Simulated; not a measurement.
# AlSiNH4 at 6 levels of theory: results, times and hardware

AlSiNH4 has 7 atoms, and is taken here as neutral and with spin multiplicity 1. A run at the CCSD(T)/def2-TZVPP level (171 basis functions) took 17 s, on 2 threads of an Arm Neoverse V2. Every run below took under a minute.

Neighbour distances: Si–N 1.57 Å, Al–N 1.75 Å, Si–H 1.48 Å, Al–H 1.59 Å. Single points, run with an electronic-structure code. Settings: def2-TZVPP (171 functions). Each run used 2 threads of an Arm Neoverse V2.
- PBE-D4: 1.5 s; energy −588.74935 hartree
- r²SCAN-D4: 3.6 s; energy −589.02015 hartree
- B3LYP-D4: 2.1 s; energy −589.16609 hartree
- PBE0-D4: 2.0 s; energy −588.80048 hartree, HOMO–LUMO gap 5.55 eV
- ωB97M-V: 7.5 s; energy −589.04216 hartree
- CCSD(T) (11 frozen orbitals): 17 s; energy −588.11481 hartree, correlation energy −0.45174 hartree

With matching settings and hardware, r²SCAN-D4 took about 2.4 times as long as PBE-D4, ωB97M-V about 5.0 times and CCSD(T) about 11 times.

The CCSD(T) run was launched with `dft run in.yaml --threads 2 --pin off --events-out ev --progress --plain --max-ram 4352MiB`.

Times are wall-clock times, each measured once on a shared host, where other jobs can slow it. The program was a development build of December 2026, and later builds may differ in speed. Unless noted, its times include a search for a lower state from other starts. The results hold for the settings shown, and need not be converged.
